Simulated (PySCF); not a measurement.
How long does PBE0 take for C8H6F2?

C8H6F2 (SMILES C=C1C=CC1=C(F)C=CF) has 16 atoms, and is taken here as neutral and with spin multiplicity 1. An NMR calculation at the PBE0/6-311G** level (216 basis functions) finished in 36 s in PySCF, on 1 thread of an Arm Neoverse V1. Every run below took under a minute.

Neighbour distances: C–F 1.34 to 1.36 Å, C–C 1.32 to 1.49 Å, C–H 1.07 to 1.08 Å. NMR calculations with field gradients and a triplet excitation, computed with PySCF 2.14.0 (with in-house routines). Settings: density fitting. Hardware for each run: 1 thread of an Arm Neoverse V1.

Method  Basis                     Mean C shielding (ppm)  Mean H shielding (ppm)  HOMO–LUMO gap (eV)  Wall time  Notes
KT3     pcSseg-1 (200 functions)  56.0                    25.42                   3.16                26 s       continuum solvent, methanol
PBE0    6-311G** (216 functions)  53.2                    25.80                   4.88                36 s

No cost ratio is given, since the runs differ in settings.

Each time is the wall time of a single run on a shared host, where other jobs can slow it. Results belong to these settings; their convergence is not shown here.
